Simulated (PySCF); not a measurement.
C3H6O4Si: results and run times by method

C3H6O4Si (SMILES CC(=O)O[SiH2]C(=O)O) has 14 atoms, and is taken here as neutral and with spin multiplicity 1. An NMR calculation at the PBE0/pcSseg-1 level (173 basis functions) needed 19 s in PySCF, on 1 thread of an Arm Neoverse V2.

Neighbour distances include: Si–O 1.65 Å, Si–C 1.92 Å, C–O 1.20 to 1.34 Å, C–C 1.50 Å. NMR calculations with field gradients, computed with PySCF 2.14.0 (with in-house routines). Settings: density fitting. Each run used 1 thread of an Arm Neoverse V2.

Method  Basis                        Mean C shielding (ppm)  Mean H shielding (ppm)  HOMO–LUMO gap (eV)  Wall time  Notes
BP86    Sadlej pVTZ (254 functions)  71.0                    27.94                   4.58                72 s       also a triplet excitation
KT2     6-31G* (128 functions)       88.0                    28.51                   4.87                21 s       also a triplet excitation
PBE0    pcSseg-1 (173 functions)     59.7                    27.76                   7.28                19 s

No ratio to BP86 is drawn for PBE0/pcSseg-1, since the runs differ in settings.

Times are wall-clock times, each measured once on a shared host, where other jobs can slow it. The results hold for the settings shown, and need not be converged.
